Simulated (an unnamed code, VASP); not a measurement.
MgSi: results and run times by method

The system is a crystal of composition MgSi. A relaxation of cell and atoms at the B3LYP level (2 atoms, 5×5×4 k mesh) finished in 32 s in the unnamed code, on one NVIDIA H100 GPU and 2 threads of an AMD EPYC 7R13 (Zen 3).

Starting cell: 2 atoms, space group P4/mmm, edges of 2.908, 2.908 and 4.103 Å, angles of 90°, 17.35 Å³ per atom. Relaxations of cell and atoms, run with the unnamed code. Settings: no spin polarisation.

Method  Basis        k mesh  Relaxed volume (Å³/atom)  Gap (eV)  Wall time  Hardware                                                Notes
PBE     PAW, 420 eV  9×9×7   17.58                     none      5.4 s      2 threads, Intel Xeon Platinum 8488C (Sapphire Rapids)  also fields on a grid
r²SCAN  PAW, 500 eV  9×9×7   17.29                     none      18 s       2 threads, Intel Xeon Platinum 8488C (Sapphire Rapids)  also fields on a grid
HF      PAW, 420 eV  5×5×4   18.47                     none      38 s       2 threads, Arm Neoverse V2
B3LYP   PAW, 420 eV  5×5×4   17.83                     none      32 s       1 × NVIDIA H100 + 2 threads, AMD EPYC 7R13 (Zen 3)
HSE06   PAW, 420 eV  5×5×4   17.16                     none      24 s       1 × NVIDIA H100 + 2 threads, AMD EPYC 7R13 (Zen 3)
PBE0    PAW, 420 eV  5×5×4   17.11                     none      61 s       1 × NVIDIA H100 + 2 threads, AMD EPYC 7R13 (Zen 3)

No ratio to PBE is drawn for the higher levels, since the runs differ in hardware or settings.

The starting cell is the same as at the start above. Relaxations of cell and atoms, run with VASP 6.6.1. Settings: plane waves to 600 eV with PAW (Mg, Si); no spin polarisation.

Method  k mesh  Relaxed volume (Å³/atom)  Gap (eV)
LDA     8×8×6   16.36                     none
r²SCAN  8×8×6   16.93                     none
HF      5×5×4   18.28                     none
PBE0    5×5×4   17.09                     none

The cell relaxes to 16.93 Å³ per atom with r²SCAN, against 16.36 with LDA. HF includes a first step with PBE. PBE0 includes a first relaxation with PBE.

Each step of the PBE0 (VASP) run was launched with:
    mpirun -np 1 vasp_std > vasp.out

Each time is the wall time of a single run on a host shared with other jobs, which makes it rough. Other jobs may have used the GPU too. The unnamed code was a development build of December 2026, and later builds may differ in speed. The results hold for the settings shown, and need not be converged.
